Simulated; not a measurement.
# How long does B3LYP take for TiPH3ClF3?

TiPH3ClF3 has 9 atoms, and is taken here as neutral and with spin multiplicity 1. A geometry optimisation at the B3LYP-D4/def2-SVP level (124 basis functions) took 59 s, on 4 threads of an Arm Neoverse N1. Every run below took under a minute.

Neighbour distances at the start: Ti–Cl 2.32 Å, Ti–F 1.72 to 1.73 Å, P–H 1.43 Å. No bond of normal length joins TiClF3 and PH3, which come within 2.58 Å. Geometry optimisation, run with an electronic-structure code. Settings: def2-SVP (124 functions). B3LYP-D4 took 59 s on 4 threads of an Arm Neoverse N1. Result: energy −1952.08999 hartree, dipole 0.78 D.

Neighbour distances at the start: Ti–Cl 2.20 Å, Ti–F 1.73 to 1.79 Å, P–H 1.43 to 1.44 Å. No bond of normal length joins TiClF3 and PH3, which come within 2.13 Å. Geometry optimisation, run with an electronic-structure code. Settings: def2-SVP (124 functions). PBE took 25 s on 4 threads of an Intel Xeon Platinum 8488C (Sapphire Rapids). Result: energy −1951.19374 hartree, dipole 0.80 D.

The B3LYP-D4 run was launched with `dft run input.yaml --threads 4 --pin off --max-ram 5120MiB --backend cpu --events-out ev --progress --plain --runs-dir out`.

Times are wall-clock times, each measured once on a host shared with other jobs, which makes it rough. The program was a development build of December 2026, and later builds may differ in speed. Unless noted, its times include a search for a lower state from other starts. The results hold for the settings shown, and need not be converged.
